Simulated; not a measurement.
# Timings for In4H8O10: PBE and PBE0

In4H8O10 has 22 atoms, and is taken here with a charge of +1 and with spin multiplicity 2. A run at the PBE0-D4/def2-SVP level (284 basis functions) needed 34 s, on 4 threads of an Intel Xeon 6975P-C (Granite Rapids). Every run below took under a minute.

Neighbour distances: In–In 3.20 to 3.25 Å, In–O 2.01 to 2.27 Å, O–H 0.98 to 1.03 Å. Single points, computed with an electronic-structure code. Settings: def2-SVP (284 functions); unrestricted; no search from other starts; core potential. Each run used 4 threads of an Intel Xeon 6975P-C (Granite Rapids).
- PBE-D4 (started from an earlier run): 10 s; energy −1516.24729 hartree
- PBE0-D4: 34 s; energy −1516.16646 hartree

No cost ratio is given, since the runs differ in settings.

The PBE0-D4 run was launched with `dft run in.yaml --threads 4 --pin off --events-out ev --progress --plain --max-ram 6963MiB`.

Each time is the wall time of a single run on a shared host, where other jobs can slow it. The times of the program are those of a development build of December 2026. Results belong to these settings; their convergence is not shown here.
